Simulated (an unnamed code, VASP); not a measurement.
# How long does HSE06 take for Al16GeN14?

The system is a supercell of composition Al16GeN14. A run at the HSE06 level (31 atoms, 1×1×1 shifted k mesh) needed 13 s in the unnamed code, on 8 threads of an Intel Xeon Platinum 8488C (Sapphire Rapids), building on an earlier run.

Cell: 31 atoms, edges of 6.260, 6.260 and 10.035 Å, angles of 90°, 90° and 120°, 10.98 Å³ per atom. Single points with forces, run with the unnamed code. Settings: a 1×1×1 shifted k mesh; no spin polarisation. Each one ran with 8 threads of an Intel Xeon Platinum 8488C (Sapphire Rapids).

| Method | Basis | Gap (eV) | Largest force (eV/Å) | Wall time | Notes |
| --- | --- | --- | --- | --- | --- |
| PBE | PAW (an earlier set), 550 eV | 1.59 | 0.021 | 2.9 s |  |
| r²SCAN | PAW (an earlier set), 500 eV | 1.90 | 0.228 | 3.5 s |  |
| HSE06 | PAW (an earlier set), 420 eV | 2.50 | 0.316 | 13 s | started from an earlier run; also populations and analysis of states |

No ratio to PBE is drawn for r²SCAN or HSE06, since the runs differ in settings. At one k point in this cell, the results of HSE06 may be off.

The cell is the same as above. Single points with forces and stress, computed with VASP 6.6.1. Settings: no spin polarisation.

| Method | Basis | k mesh | Gap (eV) | Pressure (GPa) | Largest force (eV/Å) | Hardware | Notes |
| --- | --- | --- | --- | --- | --- | --- | --- |
| PBE | PAW (Al, Ge_d, N), 520 eV | 1×1×1 | 1.15 | 9.3 | 2.263 | 1 MPI rank, Intel Xeon (Emerald Rapids) |  |
| r²SCAN | PAW (Al, Ge_d, N), 580 eV | 1×1×1 shifted | 1.89 | 3.7 | 0.235 | 1 MPI rank, AMD EPYC (Zen 5) | symmetry off |
| HSE06 | PAW (Al, Ge_d, N), 520 eV | 1×1×1 shifted | 2.55 | 2.9 | 0.324 | 1 MPI rank, AMD EPYC (Zen 5) | PRECFOCK = Fast; symmetry off |

The HSE06 (unnamed code) run was launched with `dft run input.yaml --threads 8 --pin off --max-ram 19783MiB --backend cpu --events-out ev --progress --plain --runs-dir out`.

Each time is the wall time of a single run on a host shared with other jobs, which makes it rough. The unnamed code was a development build of December 2026, and later builds may differ in speed. Gaps lie between the cell's highest filled and lowest empty level on the k mesh. The 1×1×1 mesh is coarse, and a denser one would cost more. The results hold for the settings shown, and need not be converged.
